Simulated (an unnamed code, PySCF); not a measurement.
# How long does CCSD(T) take for C2H10AsB?

C2H10AsB (SMILES [BH3-][AsH2+]CC) has 14 atoms, and is taken here as neutral and with spin multiplicity 1. A run at the CCSD(T)/def2-SVP level (124 basis functions) took 22 s in the unnamed code, on 2 threads of an Arm Neoverse V1.

Neighbour distances include: C–As 1.96 Å, B–As 2.06 Å, C–C 1.52 Å, As–H 1.49 Å. Single points with forces, run with PySCF 2.14.0. Each one ran with 1 thread of an Intel Xeon at 2.5 GHz (Skylake/Cascade Lake).

| Method | Basis | Energy (hartree) | Correlation energy (hartree) | HOMO–LUMO gap (eV) | Dipole (D) | Notes |
| --- | --- | --- | --- | --- | --- | --- |
| HF | 3-21G (69 functions) | −2329.03584 | – | 15.35 | 4.85 |  |
| B3LYP | 3-21G (69 functions) | −2331.63463 | – | 8.66 | 4.74 |  |
| CAM-B3LYP | 3-21G (69 functions) | −2331.62018 | – | 11.55 | 4.84 |  |
| PBE0 | def2-SVP (124 functions) | −2342.15874 | – | 8.73 | 4.74 |  |
| MP2 | 3-21G (69 functions) | −2329.35333 | −0.31749 | – | – | 12 frozen orbitals |

Another geometry was used too. Neighbour distances include: C–As 1.95 Å, B–As 2.03 Å, C–C 1.52 Å, As–H 1.51 Å. Single points, computed with the unnamed code. Each one ran with 2 threads of an Arm Neoverse V1.

| Method | Basis | Energy (hartree) | Correlation energy (hartree) | Wall time | Notes |
| --- | --- | --- | --- | --- | --- |
| MP2 | def2-TZVPP (281 functions) | −2341.22198 | −0.77711 | 9.0 s | 12 frozen orbitals |
| CCSD(T) | def2-SVP (124 functions) | −2340.77890 | −0.72900 | 22 s | 12 frozen orbitals |

No ratio is drawn from the two times, since the runs differ in settings.

The CCSD(T)/def2-SVP run was launched with `dft run input.yaml --threads 2 --pin off --max-ram 5220MiB --events-out events.jsonl --progress --plain --runs-dir runs`.

Each time is the wall time of a single run on a host shared with other jobs, which makes it rough. The times of the unnamed code are those of a development build of December 2026. Unless noted, its times include a search for a lower state from other starts. The results hold for the settings shown, and need not be converged.
